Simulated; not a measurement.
# AlC63: results and run times by method

The system is a supercell of composition AlC63 with a charge of −1 per cell. A run at the HSE06 level (64 atoms, 1×1×1 shifted k mesh) needed 8.8 s, on one NVIDIA GB300 GPU and 8 threads of an Arm Neoverse V2. Every run below took under ten seconds.

Cell: 64 atoms, edges of 7.108 Å, angles of 90°, 5.61 Å³ per atom. Single point with forces, populations and analysis of states, computed with an electronic-structure code. Settings: plane waves to 420 eV with PAW; a 1×1×1 shifted k mesh; no spin polarisation; symmetry off. HSE06 took 8.8 s on one NVIDIA GB300 GPU and 8 threads of an Arm Neoverse V2. Result: largest force 0.231 eV/Å.

At one k point in this cell, the results of HSE06 may be off.

Starting cell: 64 atoms, edges of 7.108 Å, angles of 90°, 5.61 Å³ per atom. Its atoms' positions may differ from those above. Relaxation of the atoms, computed with an electronic-structure code. Further output: populations. Settings: plane waves to 420 eV with PAW; a 1×1×1 shifted k mesh; no spin polarisation; symmetry off. PBEsol took 5.5 s on one NVIDIA GB300 GPU and 8 threads of an Arm Neoverse V2. Result: gap 4.33 eV.

Each time is the wall time of a single run on a host shared with other jobs, which makes it rough. Other jobs may have used the GPU too. The program was a development build of December 2026, and later builds may differ in speed. Gaps lie between the cell's highest filled and lowest empty level on the k mesh. The 1×1×1 mesh is coarse, and a denser one would cost more. The results hold for the settings shown, and need not be converged.
